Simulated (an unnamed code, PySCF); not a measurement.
C6H9Al at 12 levels of theory: results, times and hardware

C6H9Al (SMILES C=[CH][Al]([CH]=C)[CH]=C) has 16 atoms, and is taken here as neutral and with spin multiplicity 1. A run at the CCSD(T)/def2-TZVPP level (354 basis functions) finished in 20 s in the unnamed code, on one NVIDIA H100 GPU and 2 threads of an AMD EPYC 7R13 (Zen 3).

Neighbour distances: Al–C 1.94 Å, C–C 1.34 Å, C–H 1.09 Å. Single points, computed with the unnamed code. Each one ran with one NVIDIA H100 GPU and 2 threads of an AMD EPYC 7R13 (Zen 3).

Method      Basis                       Energy (hartree)  Correlation energy (hartree)  HOMO–LUMO gap (eV)  Wall time  Notes
LDA         def2-TZVPP (354 functions)  −473.23689        –                             3.91                25 s
BLYP-D4     def2-TZVPP (354 functions)  −476.43067        –                             4.14                21 s
B97M-V      def2-TZVPP (354 functions)  −476.46160        –                             4.63                22 s
r²SCAN-D4   def2-TZVPP (354 functions)  −476.33611        –                             4.53                19 s       also forces
HSE06-D4    def2-TZVPP (354 functions)  −476.08700        –                             5.47                19 s
PBE0-D4     def2-TZVPP (354 functions)  −476.10789        –                             6.25                20 s
r²SCAN0-D4  def2-TZVPP (354 functions)  −476.30749        –                             6.52                19 s
B2PLYP      def2-TZVPP (354 functions)  −476.17689        –                             –                   21 s       11 frozen orbitals
MP2         def2-QZVPP (682 functions)  −475.52260        −1.10176                      –                   19 s       11 frozen orbitals
RPA@PBE     def2-TZVPP (354 functions)  −476.08030        −1.74358                      –                   17 s       11 frozen orbitals
CCSD(T)     def2-TZVPP (354 functions)  −475.55162        −1.14806                      –                   20 s       11 frozen orbitals

No ratio to LDA/def2-TZVPP is drawn for the higher levels, because of different settings or a GPU on a shared host. A busy host probably lengthened these runs.

Another geometry was used too. Neighbour distances: Al–C 1.99 Å, C–C 1.33 Å, C–H 1.08 to 1.09 Å. NMR calculations with field gradients, run with PySCF 2.14.0 (with in-house routines). Settings: density fitting. Hardware for each run: 1 thread of an Arm Neoverse N1.

Method   Basis                     Mean C shielding (ppm)  Mean H shielding (ppm)  HOMO–LUMO gap (eV)  Notes
LDA      pcSseg-1 (171 functions)  24.4                    23.88                   3.97                continuum solvent, methanol; also a triplet excitation
ωB97X-D  6-311G** (188 functions)  42.3                    25.14                   9.86

The CCSD(T)/def2-TZVPP run was launched with:
    dft run in.yaml --threads 2 --pin off --events-out ev --progress --plain --max-ram 32768MiB --backend cuda --devices 0, --max-vram 18GiB

Times are wall-clock times, each measured once on a shared host, where other jobs can slow it. Other jobs may have used the GPU too. The times of the unnamed code are those of a development build of December 2026. Unless noted, its times include a search for a lower state from other starts. Results belong to these settings; their convergence is not shown here.
